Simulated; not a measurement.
# The cost of calculations on ZnSi2H6

ZnSi2H6 has 9 atoms, and is taken here with a charge of −1 and with spin multiplicity 2. A run at the PBE0-D4/def2-TZVPD level (191 basis functions) finished in 12 s, on 4 threads of an Arm Neoverse V2, building on an earlier run.

Neighbour distances: Zn–Si 2.39 Å, Si–H 1.51 Å. Single points, computed with an electronic-structure code. Settings: def2-TZVPD (191 functions); unrestricted; no search from other starts; started from an earlier run. Hardware for each run: 4 threads of an Arm Neoverse V2.
- PBE-D4: 7.5 s; energy −2361.42479 hartree
- r²SCAN-D4: 23 s; energy −2361.92716 hartree
- PBE0-D4: 12 s; energy −2361.50210 hartree

No ratio to PBE-D4 is drawn for r²SCAN-D4 or PBE0-D4, because of a start from an earlier run. The highest filled level lies above zero in at least one run, where the extra charge is then held only by the finite basis.

The PBE0-D4 run was launched with `dft run in.yaml --threads 4 --pin off --events-out ev --progress --plain --max-ram 3916MiB`.

Times are wall-clock times, each measured once on a host shared with other jobs, which makes it rough. The program was a development build of December 2026, and later builds may differ in speed. The results hold for the settings shown, and need not be converged.
